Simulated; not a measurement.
The cost of calculations on CH4AlF3

CH4AlF3 has 9 atoms, and is taken here as neutral and with spin multiplicity 1. A geometry optimisation at the B3LYP-D4/def2-SVP level (94 basis functions) took 24 s, on 2 threads of an AMD EPYC 7R43 (Zen 3). Every run below took under a minute.

Neighbour distances at the start: Al–F 1.66 Å, Al–C 1.96 Å, F–H 0.93 Å, C–H 1.10 Å. No bond of normal length joins CH3AlF2 and HF, which come within 2.12 Å. Geometry optimisation, run with an electronic-structure code. Settings: def2-SVP (94 functions). B3LYP-D4 took 24 s on 2 threads of an AMD EPYC 7R43 (Zen 3). Result: energy −582.33150 hartree, dipole 4.68 D.

Neighbour distances at the start: Al–F 1.66 Å, Al–C 1.96 Å, F–H 0.93 Å, C–H 1.10 Å. No bond of normal length joins CH3AlF2 and HF, which come within 2.12 Å. Geometry optimisation, run with an electronic-structure code. Settings: def2-SVP (94 functions). r²SCAN-D4 took 16 s on 2 threads of an Intel Xeon 6975P-C (Granite Rapids). Result: energy −582.12654 hartree, dipole 4.60 D.

The B3LYP-D4 run was launched with:
    dft run input.yaml --threads 2 --pin off --max-ram 3072MiB --backend cpu --events-out ev --progress --plain --runs-dir out

Each time is the wall time of a single run on a shared host, where other jobs can slow it. The times of the program are those of a development build of December 2026. Unless noted, its times include a search for a lower state from other starts. Results belong to these settings; their convergence is not shown here.
